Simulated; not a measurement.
# What PBE and G₀W₀@PBE cost for BaSrS2

The system is a crystal of composition BaSrS2. A run at the G₀W₀@PBE level (4 atoms, 4×4×4 k mesh) finished in 7.3 min, on 2 threads of an Arm Neoverse V2. Every run below took under ten minutes.

Cell: 4 atoms, space group R-3m, edges of 7.649 Å, angles of 33.5°, 30.29 Å³ per atom. Single points, computed with an electronic-structure code. Settings: no spin polarisation.

| Method | Basis | k mesh | Gap (eV) | Pressure (GPa) | Largest force (eV/Å) | Wall time | Hardware | Notes |
| --- | --- | --- | --- | --- | --- | --- | --- | --- |
| PBE | PAW, 420 eV | 8×8×8 | 2.30 | 0.2 | 0.029 | 6.7 s | 2 threads, Arm Neoverse V1 | also forces, stress and bands on a path |
| r²SCAN | PAW, 500 eV | 6×6×6 | 2.67 | 0.0 | 0.000 | 6.8 s | 2 threads, Arm Neoverse V1 | also forces and stress |
| HSE06 | PAW, 420 eV | 4×4×4 | 3.22 | −0.3 | 0.034 | 66 s | 4 threads, Arm Neoverse V2 | also forces, stress and bands on a path |
| G₀W₀@PBE | PAW, 420 eV | 4×4×4 | 3.59 | – | – | 7.3 min | 2 threads, Arm Neoverse V2 | 455 empty bands; screening to 140 eV; contour deformation |

No ratio to PBE is drawn for r²SCAN, HSE06 or G₀W₀@PBE, since the runs differ in hardware or settings. The 3.59 eV of G₀W₀@PBE is a quasiparticle gap; its starting point has 2.29 eV.

The G₀W₀@PBE run was launched with `dft run input.yaml --threads 2 --pin off --max-ram 3686MiB --backend cpu --events-out ev --progress --plain --runs-dir out`.

Each time is the wall time of a single run on a host shared with other jobs, which makes it rough. The times of the program are those of a development build of December 2026. Gaps are read on the k mesh, which can miss the band edges. Results belong to these settings; their convergence is not shown here.
